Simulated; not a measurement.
# C4H7BrF2 at 3 levels of theory: results, times and hardware

C4H7BrF2 (SMILES CCC(Br)C(F)F) has 14 atoms, and is taken here as neutral and with spin multiplicity 1. A run at the CCSD(T)/def2-SVP level (151 basis functions) finished in 46 s, on 4 threads of an Arm Neoverse V2.

Neighbour distances: C–Br 1.97 Å, C–F 1.35 to 1.37 Å, C–C 1.52 Å, C–H 1.10 to 1.11 Å. Single points, run with an electronic-structure code. Each run used 4 threads of an Arm Neoverse V2.
- MP2 (def2-TZVPP, 332 functions; 15 frozen orbitals): 8.4 s; energy −2928.45485 hartree, correlation energy −1.46096 hartree
- CCSD(T) (def2-SVP, 151 functions; 15 frozen orbitals): 46 s; energy −2927.50166 hartree, correlation energy −1.24418 hartree

No ratio is drawn from the two times, since the runs differ in settings.

Another geometry was used too. Neighbour distances: C–Br 1.96 Å, C–F 1.35 to 1.36 Å, C–C 1.52 Å, C–H 1.09 to 1.10 Å. Single point, computed with an electronic-structure code. Settings: def2-SVP (151 functions); no search from other starts. r²SCAN-D4 took 1.8 s on 4 threads of an Arm Neoverse V2. Result: energy −2929.72042 hartree.

The CCSD(T)/def2-SVP run was launched with `dft run input.yaml --threads 4 --pin off --max-ram 7830MiB --events-out events.jsonl --progress --plain --runs-dir runs`.

Each time is the wall time of a single run on a shared host, where other jobs can slow it. The program was a development build of December 2026, and later builds may differ in speed. Unless noted, its times include a search for a lower state from other starts. Results belong to these settings; their convergence is not shown here.
